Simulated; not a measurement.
# The cost of calculations on CH2OS2

CH2OS2 has 6 atoms, and is taken here as neutral and with spin multiplicity 1. A run at the CCSD(T)/def2-TZVPP level (174 basis functions) took 12 s, on 2 threads of an AMD EPYC 9R45 (Zen 5). Every run below took under a minute.

Neighbour distances include: S–S 2.10 Å, S–O 1.69 Å, C–S 1.84 Å, C–O 1.42 Å. Single points, run with an electronic-structure code. Settings: def2-TZVPP (174 functions). Each one ran with 2 threads of an AMD EPYC 9R45 (Zen 5).
- PBE-D4: 0.65 s; energy −910.46415 hartree
- r²SCAN-D4: 1.3 s; energy −910.80505 hartree
- B3LYP-D4: 1.0 s; energy −910.96008 hartree
- PBE0-D4: 0.95 s; energy −910.52244 hartree, HOMO–LUMO gap 3.90 eV
- ωB97M-V: 2.7 s; energy −910.84416 hartree
- CCSD(T) (12 frozen orbitals): 12 s; energy −909.75979 hartree, correlation energy −0.81216 hartree

At the same numerical settings on the same kind of machine, ωB97M-V took about 2.1 times as long as r²SCAN-D4, and CCSD(T) about 8.9 times. No ratio to r²SCAN-D4 is drawn for PBE0-D4, because of a very short run.

The CCSD(T) run was launched with `dft run in.yaml --threads 2 --pin off --events-out ev --progress --plain --max-ram 4352MiB`.

Times are wall-clock times, each measured once on a shared host, where other jobs can slow it. The program was a development build of December 2026, and later builds may differ in speed. Unless noted, its times include a search for a lower state from other starts. The results hold for the settings shown, and need not be converged.
